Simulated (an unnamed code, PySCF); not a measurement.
# The cost of calculations on C3H9B

C3H9B has 13 atoms, and is taken here as neutral and with spin multiplicity 1. A run at the CCSD(T)/def2-TZVPP level (250 basis functions) needed 6.1 min in the unnamed code, on 4 threads of an Arm Neoverse V1, building on an earlier run.

Neighbour distances: C–C 1.53 Å, B–C 1.55 Å, C–H 1.10 to 1.13 Å, B–H 1.21 Å. Single points, computed with the unnamed code. Settings: no search from other starts. Each one ran with 4 threads of an Arm Neoverse V1.

| Method | Basis | Energy (hartree) | Correlation energy (hartree) | HOMO–LUMO gap (eV) | Dipole (D) | Wall time | Notes |
| --- | --- | --- | --- | --- | --- | --- | --- |
| BLYP-D4 | def2-TZVP (178 functions) | −144.52937 | – | 4.90 | – | 1.4 s | started from an earlier run |
| PBE-D4 | def2-TZVP (178 functions) | −144.38956 | – | 4.83 | – | 1.2 s | started from an earlier run |
| B97M-V | def2-TZVP (178 functions) | −144.61974 | – | 5.52 | – | 5.0 s | started from an earlier run |
| r²SCAN-D4 | def2-TZVP (178 functions) | −144.51010 | – | 5.52 | 0.74 | 2.8 s | started from an earlier run; also forces |
| HF | 6-31G (54 functions) | −143.44326 | – | 14.56 | – | 0.20 s |  |
| CAM-B3LYP-D4 | def2-TZVP (178 functions) | −144.52275 | – | 9.65 | – | 1.7 s | started from an earlier run |
| PBE0-D4 | def2-TZVP (178 functions) | −144.42400 | – | 7.16 | – | 1.5 s | started from an earlier run |
| ωB97M-V | def2-TZVP (178 functions) | −144.51029 | – | 11.32 | – | 4.9 s | started from an earlier run |
| PBE-QIDH | def2-TZVP (178 functions) | −144.39101 | – | – | – | 2.5 s | 4 frozen orbitals; started from an earlier run |
| MP2 | def2-TZVP (178 functions) | −144.16842 | −0.61389 | – | – | 1.2 s | 4 frozen orbitals; started from an earlier run |
| RPA@PBE | def2-TZVP (178 functions) | −144.59106 | −1.07232 | – | – | 2.8 s | 4 frozen orbitals; started from an earlier run |
| CCSD(T) | def2-TZVPP (250 functions) | −144.27236 | −0.71532 | – | – | 6.1 min | 4 frozen orbitals; started from an earlier run |

No ratio to PBE-D4/def2-TZVP is drawn for the higher levels, because of different settings or a start from an earlier run.

Neighbour distances: C–C 1.53 Å, B–C 1.55 Å, C–H 1.10 to 1.13 Å, B–H 1.21 Å. NMR calculations, computed with PySCF 2.14.0 (with in-house routines). Settings: pcSseg-2 (270 functions); density fitting. Each run used 1 thread of an Arm Neoverse V1.

| Method | Mean C shielding (ppm) | Mean H shielding (ppm) | HOMO–LUMO gap (eV) |
| --- | --- | --- | --- |
| PBE | 146.1 | 28.46 | 4.78 |
| B3LYP | 147.2 | 28.80 | 6.69 |

The CCSD(T)/def2-TZVPP run was launched with `dft run in.yaml --threads 4 --pin off --events-out ev --progress --plain --max-ram 3916MiB`.

Each time is the wall time of a single run on a host shared with other jobs, which makes it rough. The times of the unnamed code are those of a development build of December 2026. Results belong to these settings; their convergence is not shown here.
